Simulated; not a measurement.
# Timings for Ni2S: PBE, PBE0 and more

Ni2S has 3 atoms, and is taken here with a charge of −1 and with spin multiplicity 2. A run at the PBE0-D4/def2-TZVPD level (142 basis functions) finished in 2.9 min, on 4 threads of an Arm Neoverse V1. Every run below took under five minutes.

Neighbour distances: Ni–Ni 2.25 Å, Ni–S 2.07 Å. Single points, computed with an electronic-structure code. Settings: def2-TZVPD (142 functions); unrestricted. Hardware for each run: 4 threads of an Arm Neoverse V1.

| Method | Energy (hartree) | Wall time | Notes |
| --- | --- | --- | --- |
| PBE-D4 | −3414.35206 | 13 s | no search from other starts; started from an earlier run |
| r²SCAN-D4 | −3414.90255 | 51 s | no search from other starts; started from an earlier run |
| PBE0-D4 | −3414.31198 | 2.9 min |  |

No ratio to PBE-D4 is drawn for r²SCAN-D4 or PBE0-D4, because of different settings or a start from an earlier run. The highest filled level lies above zero in at least one run, where the extra charge is then held only by the finite basis. ⟨S²⟩ of the unrestricted determinant reaches 1.57, against 0.75 for a pure spin state.

The PBE0-D4 run was launched with `dft run in.yaml --threads 4 --pin off --events-out ev --progress --plain --max-ram 3916MiB`.

Times are wall-clock times, each measured once on a host shared with other jobs, which makes it rough. The program was a development build of December 2026, and later builds may differ in speed. Unless noted, its times include a search for a lower state from other starts. Results belong to these settings; their convergence is not shown here.
